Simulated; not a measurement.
# Zn32S33: results and run times by method

The system is a supercell of composition Zn32S33 with a charge of −1 per cell. A run at the HSE06 level (65 atoms, 1×1×1 shifted k mesh) finished in 65 s, on one NVIDIA GB300 GPU and 8 threads of an Arm Neoverse V2.

Cell: 65 atoms, edges of 10.713 Å, angles of 90°, 18.91 Å³ per atom. Single point with forces, populations and analysis of states, computed with an electronic-structure code. Settings: plane waves to 420 eV with PAW; a 1×1×1 shifted k mesh; spin-polarised; symmetry off. HSE06 took 65 s on one NVIDIA GB300 GPU and 8 threads of an Arm Neoverse V2. Result: largest force 0.157 eV/Å.

At one k point in this cell, the results of HSE06 may be off.

Starting cell: 65 atoms, edges of 10.713 Å, angles of 90°, 18.91 Å³ per atom. Its atoms' positions may differ from those above. Relaxation of the atoms, run with an electronic-structure code. Further output: populations. Settings: plane waves to 420 eV with PAW; a 1×1×1 shifted k mesh; spin-polarised; symmetry off. PBEsol took 18 s on one NVIDIA GB300 GPU and 8 threads of an Arm Neoverse V2. Result: gap 0.52 eV, net moment 1.00 μB.

The HSE06 run was launched with `dft run in.yaml --threads 8 --pin off --max-ram 118750MiB --runs-dir r --events-out ev --progress --plain --backend cuda --devices 0,`.

Times are wall-clock times, each measured once on a shared host, where other jobs can slow it. Other jobs may have used the GPU too. The times of the program are those of a development build of December 2026. With spin, its times can include a search for a lower state. Gaps lie between the cell's highest filled and lowest empty level on the k mesh. Some runs may not have reached the lowest state. Results belong to these settings; their convergence is not shown here.
